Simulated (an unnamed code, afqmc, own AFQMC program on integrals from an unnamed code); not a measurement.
# How long does CCSDT(Q) take for CHSi?

CHSi has 3 atoms, and is taken here as neutral and with spin multiplicity 4, which need not be its ground state. A run at the CCSDT(Q)/cc-pVTZ level (78 basis functions) finished in 12 s in the unnamed code, on one NVIDIA H100 GPU and 2 threads of an AMD EPYC 7R13 (Zen 3).

Neighbour distances: Si–C 1.84 Å, Si–H 1.53 Å. The geometry need not be a minimum. Single points, computed with the unnamed code.

| Method | Basis | Energy (hartree) | Correlation energy (hartree) | Wall time | Hardware | Notes |
| --- | --- | --- | --- | --- | --- | --- |
| BLYP | cc-pVTZ (78 functions) | −327.95659 | – | 2.9 s | 1 thread, AMD EPYC 7R13 (Zen 3) | unrestricted |
| PBE | cc-pVTZ (78 functions) | −327.76316 | – | 2.6 s | 1 thread, AMD EPYC 7R13 (Zen 3) | unrestricted |
| r²SCAN | cc-pVTZ (78 functions) | −327.91715 | – | 2.5 s | 1 thread, AMD EPYC 7R13 (Zen 3) | unrestricted |
| HF | cc-pVTZ (78 functions) | −327.21351 | – | 2.0 s | 1 thread, AMD EPYC 7R13 (Zen 3) | unrestricted |
| B3LYP | cc-pVTZ (78 functions) | −327.98651 | – | 1.1 s | 1 thread, AMD EPYC 7R13 (Zen 3) | unrestricted |
| PBE0 | cc-pVTZ (78 functions) | −327.79200 | – | 1.6 s | 1 thread, AMD EPYC 7R13 (Zen 3) | unrestricted |
| ωB97M-V | cc-pVTZ (78 functions) | −327.92813 | – | 5.0 s | 1 thread, AMD EPYC 7R13 (Zen 3) | unrestricted |
| B2PLYP | cc-pVTZ (78 functions) | −327.80748 | – | 2.5 s | 1 thread, AMD EPYC 7R13 (Zen 3) | 6 frozen orbitals; unrestricted |
| MP2 | cc-pVDZ (37 functions) | −327.32522 | −0.13211 | 0.63 s | 1 thread, Arm Neoverse V1 | 6 frozen orbitals; unrestricted; also forces |
| RPA@PBE | cc-pVTZ (78 functions) | −327.56831 | −0.39293 | 5.5 s | 1 thread, AMD EPYC 7R13 (Zen 3) | 6 frozen orbitals; unrestricted |
| MRCISD+Q(5,5) | 6-31G (24 functions) | −327.23510 | – | 1.4 s | 1 thread, Arm Neoverse V1 | frozen core; restricted open-shell |
| CCSD(T) | cc-pVTZ (78 functions) | −327.43369 | −0.22017 | 8.5 s | 1 thread, AMD EPYC 7R13 (Zen 3) | 6 frozen orbitals; unrestricted |
| CCSD(T) | def2-QZVPPD (172 functions) | −327.45234 | −0.23130 | 15 s | 1 × NVIDIA H100 + 1 thread, AMD EPYC 7R13 (Zen 3) | 6 frozen orbitals; unrestricted |
| CCSDT(Q) | cc-pVTZ (78 functions) | −327.43677 | −0.22822 | 12 s | 1 × NVIDIA H100 + 2 threads, AMD EPYC 7R13 (Zen 3) | 6 frozen orbitals; restricted open-shell |
| CCSDTQ | cc-pVDZ (37 functions) | −327.37898 | −0.19006 | 68 s | 1 × NVIDIA H100 + 1 thread, AMD EPYC 7R13 (Zen 3) | 6 frozen orbitals; restricted open-shell |
| full CI | 6-31G (24 functions) | −327.23739 | – | 2.2 min | 1 thread, Arm Neoverse V1 | 6 frozen orbitals; restricted open-shell |

No ratio to PBE/cc-pVTZ is drawn for the higher levels, because of different hardware or settings or searches for a lower state. ⟨S²⟩ of the unrestricted determinant reaches 3.99, against 3.75 for a pure spin state. The T1 diagnostic reaches 0.094, so coupled cluster is less dependable here than usual.

The geometry is the same as above. Single points, computed with afqmc (an in-house AFQMC program). Settings: unrestricted; 9 correlated electrons; integrals made beforehand.

| Method | Basis | Energy (hartree) | Hardware | Notes |
| --- | --- | --- | --- | --- |
| AFQMC/HF | cc-pVDZ (37 functions) | −327.37805 | 1 thread, Intel Xeon 6975P-C (Granite Rapids) | phaseless, with the HF trial state; statistical error 1.53 millihartree |
| AFQMC/HF | aug-cc-pVTZ (119 functions) | −327.44014 | 1 × NVIDIA H100 + 2 threads, AMD EPYC 7R13 (Zen 3) | phaseless, with the HF trial state; statistical error 0.89 millihartree |

Another geometry was used too. Neighbour distances: Si–C 1.73 Å, Si–H 1.50 Å. The geometry need not be a minimum. Single points, run with the unnamed code.

| Method | Basis | Energy (hartree) | Wall time | Hardware | Notes |
| --- | --- | --- | --- | --- | --- |
| PBE | cc-pVDZ (37 functions) | −327.66677 | 3.9 s | 1 thread, AMD EPYC 7R13 (Zen 3) | unrestricted |
| full CI | 6-31G (24 functions) | −327.16817 | 14 s | 1 × NVIDIA H100 + 1 thread, AMD EPYC 7R13 (Zen 3) | 6 frozen orbitals; restricted open-shell |

No ratio is drawn from the two times, since the runs differ in hardware and settings.

The CCSDT(Q)/cc-pVTZ run was launched with `dft run in.yaml --threads 2 --pin off --events-out ev --progress --plain --max-ram 23808MiB --backend cuda --devices 0, --max-vram 18GiB`.

Each time is the wall time of a single run on a host shared with other jobs, which makes it rough. Other jobs may have used the GPU too. The unnamed code was a development build of December 2026, and later builds may differ in speed. Unless noted, its times include a search for a lower state from other starts. Results belong to these settings; their convergence is not shown here.
